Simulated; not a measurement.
# Li2Cu4Br: results and run times by method

The system is a crystal of composition Li2Cu4Br. A run at the r²SCAN level (7 atoms, 8×8×4 k mesh) finished in 34 s, on 1 thread of an Intel Xeon 6975P-C (Granite Rapids). Every run below took under five minutes.

Cell: 7 atoms, space group P4mm, edges of 3.880, 3.880 and 8.753 Å, angles of 90°, 18.83 Å³ per atom. Single points with forces and stress, run with an electronic-structure code. Settings: an 8×8×4 k mesh; no spin polarisation. Each one ran with 1 thread of an Intel Xeon 6975P-C (Granite Rapids).
- PBE (plane waves to 420 eV with PAW; also bands on a path, DOS, Bader charges, populations and fields on a grid): 1.7 min; no gap, pressure 0.0 GPa, largest force 0.006 eV/Å
- r²SCAN (plane waves to 500 eV with PAW): 34 s; no gap, pressure −1.9 GPa, largest force 0.409 eV/Å

No ratio is drawn from the two times, since the runs differ in settings.

The r²SCAN run was launched with `dft run input.yaml --threads 1 --pin off --max-ram 2560MiB --backend cpu --events-out ev --progress --plain --runs-dir out`.

Times are wall-clock times, each measured once on a shared host, where other jobs can slow it. The program was a development build of December 2026, and later builds may differ in speed. Results belong to these settings; their convergence is not shown here.
